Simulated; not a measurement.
# CH7GeNO: results and run times by method

CH7GeNO (SMILES N[CH](O)[GeH3]) has 11 atoms, and is taken here as neutral and with spin multiplicity 1. A run at the CCSD(T)/def2-TZVPP level (239 basis functions) took 3.1 min, on 4 threads of an Arm Neoverse V1. Every run below took under five minutes.

Neighbour distances include: Ge–C 1.99 Å, C–O 1.42 Å, C–N 1.43 Å, Ge–H 1.53 to 1.54 Å. Single points, computed with an electronic-structure code. Each one ran with 4 threads of an Arm Neoverse V1.

| Method | Basis | Energy (hartree) | Correlation energy (hartree) | HOMO–LUMO gap (eV) | Dipole (D) | Wall time | Notes |
| --- | --- | --- | --- | --- | --- | --- | --- |
| PBE-D4 | def2-TZVPP (239 functions) | −2248.82578 | – | 4.99 | 2.26 | 2.4 s | also forces |
| r²SCAN-D4 | def2-TZVPP (239 functions) | −2249.23864 | – | 5.81 | 2.31 | 4.9 s | also forces |
| PBE0-D4 | def2-TZVPP (239 functions) | −2248.88976 | – | 7.20 | – | 2.9 s |  |
| ωB97M-V | def2-TZVPP (239 functions) | −2249.14729 | – | 11.00 | 2.37 | 11 s | also forces |
| ωB97X-V | def2-TZVPP (239 functions) | −2249.09608 | – | 11.48 | – | 7.5 s |  |
| B2PLYP | def2-TZVPP (239 functions) | −2248.83727 | – | – | – | 5.0 s | 12 frozen orbitals |
| MP2 | def2-QZVPP (470 functions) | −2247.91899 | −1.20750 | – | – | 24 s | 12 frozen orbitals |
| CCSD(T) | def2-TZVPP (239 functions) | −2247.62203 | −0.96107 | – | – | 3.1 min | 12 frozen orbitals |

With matching settings and hardware, r²SCAN-D4/def2-TZVPP took about 2.0 times as long as PBE-D4/def2-TZVPP, and ωB97M-V/def2-TZVPP about 4.6 times. No ratio to PBE-D4/def2-TZVPP is drawn for the other higher levels, since the runs differ in settings.

The CCSD(T)/def2-TZVPP run was launched with `dft run in.yaml --threads 4 --pin off --events-out ev --progress --plain --max-ram 10444MiB`.

Each time is the wall time of a single run on a host shared with other jobs, which makes it rough. The program was a development build of December 2026, and later builds may differ in speed. Unless noted, its times include a search for a lower state from other starts. The results hold for the settings shown, and need not be converged.
